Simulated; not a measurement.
# C5H7: results and run times by method

C5H7 (SMILES C[CH-]C1C=C1) has 12 atoms, and is taken here with a charge of −1 and with spin multiplicity 1. A run at the r²SCAN-D4/def2-SVPD level (156 basis functions) needed 1.9 s, on 4 threads of an Arm Neoverse V1. Every run below took under ten seconds.

Neighbour distances: C–C 1.35 to 1.53 Å, C–H 1.09 to 1.12 Å. Single points, run with an electronic-structure code. Each run used 4 threads of an Arm Neoverse V1.
- r²SCAN-D4 (def2-SVPD, 156 functions; no search from other starts): 1.9 s; energy −194.33161 hartree
- HF (STO-3G, 32 functions): 0.10 s; energy −190.69096 hartree

No ratio is drawn from the two times, since the runs differ in settings.

The r²SCAN-D4/def2-SVPD run was launched with `dft run input.yaml --threads 4 --pin off --max-ram 7830MiB --events-out events.jsonl --progress --plain --runs-dir runs`.

Each time is the wall time of a single run on a shared host, where other jobs can slow it. The times of the program are those of a development build of December 2026. Unless noted, its times include a search for a lower state from other starts. Results belong to these settings; their convergence is not shown here.
